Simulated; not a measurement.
# LiBSiNH3: results and run times by method

LiBSiNH3 has 7 atoms, and is taken here as neutral and with spin multiplicity 1. A run at the r²SCAN-D4/def2-SVP level (70 basis functions) took 1.8 s, on 2 threads of an Arm Neoverse V2. Every run below took under ten seconds.

Neighbour distances include: Si–N 1.71 Å, Li–Si 2.54 Å, B–N 1.26 Å, Li–N 2.27 Å. Single points, computed with an electronic-structure code. Each one ran with 2 threads of an Arm Neoverse V2.

| Method | Basis | Energy (hartree) | Wall time | Notes |
| --- | --- | --- | --- | --- |
| r²SCAN-D4 | def2-SVP (70 functions) | −378.09882 | 1.8 s | no search from other starts |
| HF | STO-3G (27 functions) | −372.77784 | 0.08 s |  |

No ratio is drawn from the two times, since the runs differ in settings.

The r²SCAN-D4/def2-SVP run was launched with `dft run input.yaml --threads 2 --pin off --max-ram 4350MiB --events-out events.jsonl --progress --plain --runs-dir runs`.

Times are wall-clock times, each measured once on a shared host, where other jobs can slow it. The times of the program are those of a development build of December 2026. Unless noted, its times include a search for a lower state from other starts. The results hold for the settings shown, and need not be converged.
